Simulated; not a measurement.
# C16H16S3Se: results and run times by method

C16H16S3Se has 36 atoms, and is taken here with a charge of −1 and with spin multiplicity 2. A run at the PBE0-D4/def2-TZVP level (751 basis functions) finished in 8.0 s, on one NVIDIA H100 GPU and 2 threads of an AMD EPYC 7R13 (Zen 3).

Neighbour distances include: C–Se 1.97 Å, C–S 1.72 to 1.75 Å, C–C 1.38 to 1.53 Å, Se–H 1.47 Å. Single points, run with an electronic-structure code. Settings: def2-TZVP (751 functions); unrestricted; no search from other starts; density fitting. Each run used one NVIDIA H100 GPU and 2 threads of an AMD EPYC 7R13 (Zen 3).

| Method | Energy (hartree) | Wall time | Notes |
| --- | --- | --- | --- |
| PBE-D4 | −4214.12523 | 9.0 s | started from an earlier run |
| PBE0-D4 | −4214.34435 | 8.0 s |  |
| ωB97M-V | −4215.27649 | 20 s | started from an earlier run |

No ratio to PBE-D4 is drawn for PBE0-D4 or ωB97M-V, because of different settings or a start from an earlier run. The highest filled level lies above zero in at least one run, where the extra charge is then held only by the finite basis.

The starting geometry is the same as above. Geometry optimisation, computed with an electronic-structure code. Settings: def2-SVP (390 functions); unrestricted; no search from other starts. r²SCAN-D4 took 49 s on one NVIDIA H100 GPU and 2 threads of an AMD EPYC 7R13 (Zen 3). Result: energy −4213.94224 hartree.

The highest filled level lies above zero in at least one run, where the extra charge is then held only by the finite basis.

The PBE0-D4/def2-TZVP run was launched with `dft run in.yaml --threads 2 --pin off --events-out ev --progress --plain --max-ram 22528MiB --backend cuda --devices 0, --max-vram 18GiB`.

Each time is the wall time of a single run on a host shared with other jobs, which makes it rough. Other jobs may have used the GPU too. The times of the program are those of a development build of December 2026. Results belong to these settings; their convergence is not shown here.
